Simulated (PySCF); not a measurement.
# C13H6F3NO at 3 levels of theory: results, times and hardware

C13H6F3NO (SMILES N#Cc1c(F)cc(-c2ccc(O)cc2F)cc1F) has 24 atoms, and is taken here as neutral and with spin multiplicity 1. An NMR calculation at the B3LYP/pcSseg-1 level (336 basis functions) took 6.1 min in PySCF, on 1 thread of an Intel Xeon Platinum 8259CL (Cascade Lake). Every run below took under ten minutes.

Neighbour distances include: C–F 1.34 to 1.35 Å, C–O 1.35 Å, C–N 1.14 Å, C–C 1.38 to 1.47 Å. NMR calculations, computed with PySCF 2.14.0 (with in-house routines). Settings: pcSseg-1 (336 functions); density fitting. Each run used 1 thread of an Intel Xeon Platinum 8259CL (Cascade Lake).
- PBE: 8.1 min; mean C shielding 48.9 ppm, mean H shielding 25.02 ppm, HOMO–LUMO gap 3.25 eV
- B3LYP: 6.1 min; mean C shielding 45.2 ppm, mean H shielding 25.13 ppm, HOMO–LUMO gap 4.62 eV
- PBE0: 5.3 min; mean C shielding 51.1 ppm, mean H shielding 24.90 ppm, HOMO–LUMO gap 4.97 eV

No ratio to PBE is drawn for B3LYP or PBE0, because of possibly different loads on the hosts. A busy host probably lengthened the runs of PBE, B3LYP and PBE0.

Times are wall-clock times, each measured once on a host shared with other jobs, which makes it rough. Results belong to these settings; their convergence is not shown here.
